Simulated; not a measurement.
# MoO2: results and run times by method

MoO2 has 3 atoms, and is taken here with a charge of +1 and with spin multiplicity 2. A run at the B2PLYP/def2-TZVP level (102 basis functions) finished in 4.1 s, on 4 threads of an Arm Neoverse V1, building on an earlier run. Every run below took under ten seconds.

Neighbour distances: Mo–O 1.92 Å, O–O 1.31 Å. Single points, computed with an electronic-structure code. Settings: def2-TZVP (102 functions); unrestricted; no search from other starts; core potential; started from an earlier run. Each one ran with 4 threads of an Arm Neoverse V1.
- PBE-D4 (also forces): 2.7 s; energy −218.15492 hartree
- revPBE-D4: 2.6 s; energy −218.29917 hartree
- r²SCAN-D4: 6.0 s; energy −218.23341 hartree
- PBE0-D4: 3.1 s; energy −218.09229 hartree
- B2PLYP (2 frozen orbitals): 4.1 s; energy −218.04303 hartree

No ratio to PBE-D4 is drawn for r²SCAN-D4, PBE0-D4 or B2PLYP, since the runs differ in settings. ⟨S²⟩ of the unrestricted determinant reaches 2.58, against 0.75 for a pure spin state.

The B2PLYP run was launched with `dft run in.yaml --threads 4 --pin off --events-out ev --progress --plain --max-ram 3916MiB`.

Each time is the wall time of a single run on a shared host, where other jobs can slow it. The program was a development build of December 2026, and later builds may differ in speed. Results belong to these settings; their convergence is not shown here.
